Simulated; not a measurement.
# SbH2TeSeCl at 11 levels of theory: results, times and hardware

SbH2TeSeCl (SMILES [Cl][Sb]([SeH])[TeH]) has 6 atoms, and is taken here as neutral and with spin multiplicity 1. A run at the CCSD(T)/def2-TZVPP level (218 basis functions) finished in 7.6 min, on 4 threads of an Arm Neoverse N1. Every run below took under ten minutes.

Neighbour distances include: Sb–Te 2.76 Å, Sb–Se 2.55 Å, Sb–Cl 2.37 Å, Te–H 1.66 Å. Single points, computed with an electronic-structure code. Settings: core potential. Each one ran with 4 threads of an Arm Neoverse N1.

| Method | Basis | Energy (hartree) | Correlation energy (hartree) | HOMO–LUMO gap (eV) | Dipole (D) | Wall time | Notes |
| --- | --- | --- | --- | --- | --- | --- | --- |
| LDA | def2-TZVPP (218 functions) | −3365.68672 | – | 2.87 | – | 2.3 s |  |
| revPBE-D4 | def2-TZVPP (218 functions) | −3371.18049 | – | 2.96 | – | 3.6 s |  |
| B97M-V | def2-TZVPP (218 functions) | −3370.77732 | – | 3.36 | – | 17 s |  |
| r²SCAN-D4 | def2-TZVPP (218 functions) | −3371.51079 | – | 3.27 | 2.37 | 9.5 s | also forces |
| HSE06-D4 | def2-TZVPP (218 functions) | −3370.93264 | – | 3.85 | – | 8.0 s |  |
| PBE0-D4 | def2-TZVPP (218 functions) | −3370.94054 | – | 4.60 | – | 7.0 s |  |
| r²SCANh-D4 | def2-TZVPP (218 functions) | −3371.48122 | – | 3.88 | – | 12 s |  |
| PBE-QIDH | def2-TZVPP (218 functions) | −3370.16395 | – | – | – | 13 s | 22 frozen orbitals |
| MP2 | def2-QZVPP (383 functions) | −3368.94126 | −1.99869 | – | – | 33 s | 22 frozen orbitals |
| RPA@PBE | def2-TZVPP (218 functions) | −3368.59764 | −1.78645 | – | – | 11 s | 22 frozen orbitals |
| CCSD(T) | def2-TZVPP (218 functions) | −3368.18026 | −1.30316 | – | – | 7.6 min | 22 frozen orbitals |

On like hardware and at like settings, PBE-QIDH/def2-TZVPP took about 5.7 times as long as LDA/def2-TZVPP, RPA@PBE/def2-TZVPP about 4.8 times and CCSD(T)/def2-TZVPP about 200 times. No ratio to LDA/def2-TZVPP is drawn for r²SCAN-D4/def2-TZVPP or MP2/def2-QZVPP, since the runs differ in settings.

Times are wall-clock times, each measured once on a host shared with other jobs, which makes it rough. The times of the program are those of a development build of December 2026. Unless noted, its times include a search for a lower state from other starts. The results hold for the settings shown, and need not be converged.
